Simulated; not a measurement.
# The cost of calculations on Si2HCl2

Si2HCl2 has 5 atoms, and is taken here as neutral and with spin multiplicity 2. A run at the CCSD(T)/def2-SVP level (77 basis functions) finished in 7.5 s, on 1 thread of an Intel Xeon 6975P-C (Granite Rapids). Every run below took under a minute.

Neighbour distances: Si–Cl 2.07 to 2.54 Å, Si–Si 2.32 Å, Si–H 1.49 Å. Single points, computed with an electronic-structure code. Settings: unrestricted. Each run used 1 thread of an Intel Xeon 6975P-C (Granite Rapids).
- MP2 (def2-TZVPP, 182 functions; 20 frozen orbitals): 12 s; energy −1498.09117 hartree, correlation energy −0.57454 hartree
- CCSD(T) (def2-SVP, 77 functions; 20 frozen orbitals): 7.5 s; energy −1497.47570 hartree, correlation energy −0.48182 hartree

No ratio is drawn from the two times, since the runs differ in settings.

The CCSD(T)/def2-SVP run was launched with `dft run input.yaml --threads 1 --pin off --max-ram 2610MiB --events-out events.jsonl --progress --plain --runs-dir runs`.

Each time is the wall time of a single run on a shared host, where other jobs can slow it. The times of the program are those of a development build of December 2026. Unless noted, its times include a search for a lower state from other starts. The results hold for the settings shown, and need not be converged.
